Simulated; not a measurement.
# Rb2LiNb2Te2O12 at 3 levels of theory: results, times and hardware

The system is a crystal of composition Rb2LiNb2Te2O12. A run at the r²SCAN level (19 atoms, 6×6×6 k mesh) needed 7.5 min, on 2 threads of an Intel Xeon at 2.5 GHz (Skylake/Cascade Lake). Every run below took under ten minutes.

Cell: 19 atoms, space group Cm, edges of 7.486, 7.486 and 7.517 Å, angles of 119.8°, 119.8° and 60.2°, 15.75 Å³ per atom. Single points with forces, stress, populations and field gradients, run with an electronic-structure code. Settings: no spin polarisation. Each one ran with 2 threads of an Intel Xeon at 2.5 GHz (Skylake/Cascade Lake).

| Method | Basis | k mesh | Gap (eV) | Pressure (GPa) | Largest force (eV/Å) | Wall time |
| --- | --- | --- | --- | --- | --- | --- |
| PBE | PAW, 420 eV | 5×5×5 | none | −1.5 | 0.551 | 2.4 min |
| PBEsol | PAW, 420 eV | 6×6×6 | none | −5.1 | 0.648 | 4.6 min |
| r²SCAN | PAW, 500 eV | 6×6×6 | none | −5.6 | 0.517 | 7.5 min |

No ratio to PBE is drawn for r²SCAN, since the runs differ in settings. The forces show that the atoms are well away from equilibrium.

The r²SCAN run was launched with `dft run input.yaml --threads 2 --pin off --max-ram 5120MiB --backend cpu --events-out ev --progress --plain --runs-dir out`.

Each time is the wall time of a single run on a host shared with other jobs, which makes it rough. The times of the program are those of a development build of December 2026. Results belong to these settings; their convergence is not shown here.
